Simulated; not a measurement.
# What r²SCANh and B2PLYP cost for CH6BNSi

CH6BNSi has 10 atoms, and is taken here as neutral and with spin multiplicity 3, which need not be its ground state. A run at the B2PLYP/x2c-TZVPPall level (219 basis functions) took 38 s, on 2 threads of an AMD EPYC 7B13 (Zen 3). Every run below took under a minute.

Neighbour distances include: Si–C 1.85 Å, B–Si 1.94 Å, C–N 1.48 Å, B–N 1.57 Å. Single points, computed with an electronic-structure code. Settings: unrestricted. Each one ran with 2 threads of an AMD EPYC 7B13 (Zen 3).

| Method | Basis | Energy (hartree) | Wall time | Notes |
| --- | --- | --- | --- | --- |
| r²SCANh-D3(BJ)-ATM | ANO-RCC-VTZP (208 functions) | −411.20030 | 36 s |  |
| B2PLYP | x2c-TZVPPall (219 functions) | −411.04480 | 38 s | 8 frozen orbitals; also forces |

No cost ratio is given, since the runs differ in settings.

The B2PLYP/x2c-TZVPPall run was launched with `dft run in.yaml --threads 2 --pin off --events-out ev --progress --plain --max-ram 4352MiB`.

Each time is the wall time of a single run on a host shared with other jobs, which makes it rough. The times of the program are those of a development build of December 2026. Unless noted, its times include a search for a lower state from other starts. Results belong to these settings; their convergence is not shown here.
